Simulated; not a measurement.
# How long does CCSD(T) take for CH8NSbSi?

CH8NSbSi (SMILES N[CH]([SiH3])[SbH2]) has 12 atoms, and is taken here as neutral and with spin multiplicity 1. A run at the CCSD(T)/def2-TZVPP level (266 basis functions) needed 3.7 min, on 4 threads of an Arm Neoverse V2. Every run below took under five minutes.

Neighbour distances include: C–Sb 2.18 Å, Si–C 1.88 Å, C–N 1.46 Å, Sb–H 1.71 Å. Single points, computed with an electronic-structure code. Settings: core potential. Hardware for each run: 4 threads of an Arm Neoverse V2.

| Method | Basis | Energy (hartree) | Correlation energy (hartree) | HOMO–LUMO gap (eV) | Dipole (D) | Wall time | Notes |
| --- | --- | --- | --- | --- | --- | --- | --- |
| PBE-D4 | def2-TZVPP (266 functions) | −627.15057 | – | 4.05 | 0.64 | 2.5 s | also forces |
| r²SCAN-D4 | def2-TZVPP (266 functions) | −627.43818 | – | 4.55 | 0.70 | 4.8 s | also forces |
| B3LYP-D4 | def2-TZVPP (266 functions) | −627.55634 | – | 5.64 | 0.63 | 4.7 s | also forces |
| PBE0-D4 | def2-TZVPP (266 functions) | −627.20253 | – | 6.07 | – | 2.8 s |  |
| ωB97X-V | def2-TZVPP (266 functions) | −627.33464 | – | 10.22 | – | 8.0 s |  |
| B2PLYP | def2-TZVPP (266 functions) | −627.00798 | – | – | – | 5.5 s | 11 frozen orbitals |
| MP2 | def2-QZVPP (506 functions) | −626.34792 | −1.15865 | – | – | 20 s | 11 frozen orbitals |
| CCSD(T) | def2-TZVPP (266 functions) | −626.12796 | −0.95449 | – | – | 3.7 min | 11 frozen orbitals |

At the same numerical settings on the same kind of machine, r²SCAN-D4/def2-TZVPP took about 2.0 times as long as PBE-D4/def2-TZVPP, and B3LYP-D4/def2-TZVPP about 1.9 times. No ratio to PBE-D4/def2-TZVPP is drawn for the other higher levels, since the runs differ in settings.

The CCSD(T)/def2-TZVPP run was launched with `dft run in.yaml --threads 4 --pin off --events-out ev --progress --plain --max-ram 10444MiB`.

Each time is the wall time of a single run on a host shared with other jobs, which makes it rough. The times of the program are those of a development build of December 2026. Unless noted, its times include a search for a lower state from other starts. Results belong to these settings; their convergence is not shown here.
